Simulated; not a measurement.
# Y2O3 at 3 levels of theory: results, times and hardware

The system is a periodic cell of composition Y2O3. A run at the HSE06 level (80 atoms, 1×1×1 shifted k mesh) finished in 65 s, on one NVIDIA H100 GPU and 2 threads of an AMD EPYC 7R13 (Zen 3). Every run below took under five minutes.

Cell: 80 atoms, space group Ia-3, edges of 10.544 Å, angles of 90°, 14.65 Å³ per atom. Single points with forces, populations and analysis of states, run with an electronic-structure code. Settings: a 1×1×1 shifted k mesh; no spin polarisation; symmetry off. Each one ran with one NVIDIA H100 GPU and 2 threads of an AMD EPYC 7R13 (Zen 3).

| Method | Basis | Gap (eV) | Largest force (eV/Å) | Wall time | Notes |
| --- | --- | --- | --- | --- | --- |
| PBEsol | PAW, 420 eV | 4.56 | 0.006 | 11 s | also stress |
| r²SCAN | PAW, 500 eV | 5.17 | 0.070 | 18 s |  |
| HSE06 | PAW, 420 eV | 6.19 | 0.042 | 65 s | also fields on a grid |

No ratio to PBEsol is drawn for r²SCAN or HSE06, since the runs differ in settings. The gap is 1.63 eV wider with HSE06 than with PBEsol.

The HSE06 run was launched with `dft run in.yaml --threads 2 --pin off --max-ram 20900MiB --runs-dir r --events-out ev --progress --plain --backend cuda --devices 0, --max-vram 18GiB`.

Times are wall-clock times, each measured once on a shared host, where other jobs can slow it. Other jobs may have used the GPU too. The times of the program are those of a development build of December 2026. Gaps are read on the k mesh, which can miss the band edges. Results belong to these settings; their convergence is not shown here.
